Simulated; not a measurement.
# How long does HSE06 take for Na31MnF32?

The system is a supercell of composition Na31MnF32. A run at the HSE06 level (64 atoms, 1×1×1 shifted k mesh) needed 25 s, on one NVIDIA GB200 GPU and 8 threads of an Arm Neoverse V2.

Cell: 64 atoms, edges of 9.260 Å, angles of 90°, 12.41 Å³ per atom. Single point with forces, populations and analysis of states, run with an electronic-structure code. Settings: plane waves to 420 eV with PAW; a 1×1×1 shifted k mesh; spin-polarised; symmetry off. HSE06 took 25 s on one NVIDIA GB200 GPU and 8 threads of an Arm Neoverse V2. Result: gap 0.66 eV, largest force 0.163 eV/Å, net moment 6.00 μB.

At one k point in this cell, the results of HSE06 may be off.

Starting cell: 64 atoms, edges of 9.260 Å, angles of 90°, 12.41 Å³ per atom. Its atoms' positions may differ from those above. Relaxation of the atoms, computed with an electronic-structure code. Further output: populations. Settings: plane waves to 420 eV with PAW; a 1×1×1 shifted k mesh; spin-polarised; symmetry off. PBEsol took 16 s on one NVIDIA GB200 GPU and 8 threads of an Arm Neoverse V2. Result: gap 0.03 eV, net moment 5.60 μB.

The HSE06 run was launched with `dft run in.yaml --threads 8 --pin off --max-ram 118750MiB --runs-dir r --events-out ev --progress --plain --backend cuda --devices 0, --max-vram 170GiB`.

Times are wall-clock times, each measured once on a shared host, where other jobs can slow it. Other jobs may have used the GPU too. The times of the program are those of a development build of December 2026. With spin, its times can include a search for a lower state. Gaps lie between the cell's highest filled and lowest empty level on the k mesh. The results hold for the settings shown, and need not be converged.
